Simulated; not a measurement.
# The cost of calculations on C2H6SO2

The system is a periodic cell of composition C2H6SO2. A relaxation of cell and atoms at the r²SCAN level (22 atoms, 4×4×4 k mesh) finished in 45 s, on 8 threads of an Arm Neoverse V2. Every run below took under five minutes.

Starting cell: 22 atoms, space group Cmcm, edges of 5.353, 5.353 and 7.239 Å, angles of 90°, 90° and 96°, 9.38 Å³ per atom. Relaxations of cell and atoms, computed with an electronic-structure code. Settings: a 4×4×4 k mesh; no spin polarisation. Each one ran with 8 threads of an Arm Neoverse V2.
- PBE (plane waves to 420 eV with PAW): 69 s; relaxed volume 11.31 Å³/atom, gap 5.94 eV
- PBEsol (plane waves to 420 eV with PAW): 59 s; relaxed volume 9.85 Å³/atom, gap 6.14 eV
- r²SCAN (plane waves to 500 eV with PAW): 45 s; relaxed volume 9.57 Å³/atom, gap 6.82 eV

No ratio to PBE is drawn for r²SCAN, since the runs differ in settings.

The r²SCAN run was launched with `dft run input.yaml --threads 8 --pin off --max-ram 22528MiB --backend cpu --events-out ev --progress --plain --runs-dir out`.

Times are wall-clock times, each measured once on a host shared with other jobs, which makes it rough. The times of the program are those of a development build of December 2026. Gaps are read on the k mesh, which can miss the band edges. The results hold for the settings shown, and need not be converged.
